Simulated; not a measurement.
C5H4FNSi at 2 levels of theory: results, times and hardware

C5H4FNSi (SMILES N#C[Si]1(F)C=CC=C1) has 12 atoms, and is taken here as neutral and with spin multiplicity 3, which need not be its ground state. A run at the PBE0/def2-SVPD level (199 basis functions) finished in 35 s, on 2 threads of an AMD EPYC (Zen 3). Every run below took under a minute.

Neighbour distances include: Si–F 1.62 Å, Si–C 1.86 Å, C–N 1.16 Å, C–C 1.35 to 1.50 Å. Single point, run with an electronic-structure code. Settings: def2-SVPD (199 functions); unrestricted. PBE0 took 35 s on 2 threads of an AMD EPYC (Zen 3). Result: energy −636.10771 hartree.

Another geometry was used too. Neighbour distances include: Si–F 1.61 Å, Si–C 1.86 to 1.88 Å, C–N 1.14 Å, C–C 1.34 to 1.46 Å. Single point, computed with an electronic-structure code. Settings: def2-SVP (136 functions); unrestricted; no search from other starts. r²SCAN-D4 took 12 s on 2 threads of an AMD EPYC (Zen 3). Result: energy −636.39232 hartree.

The PBE0/def2-SVPD run was launched with:
    dft run input.yaml --threads 2 --pin off --max-ram 5220MiB --events-out events.jsonl --progress --plain --runs-dir runs

Times are wall-clock times, each measured once on a shared host, where other jobs can slow it. The times of the program are those of a development build of December 2026. Unless noted, its times include a search for a lower state from other starts. The results hold for the settings shown, and need not be converged.
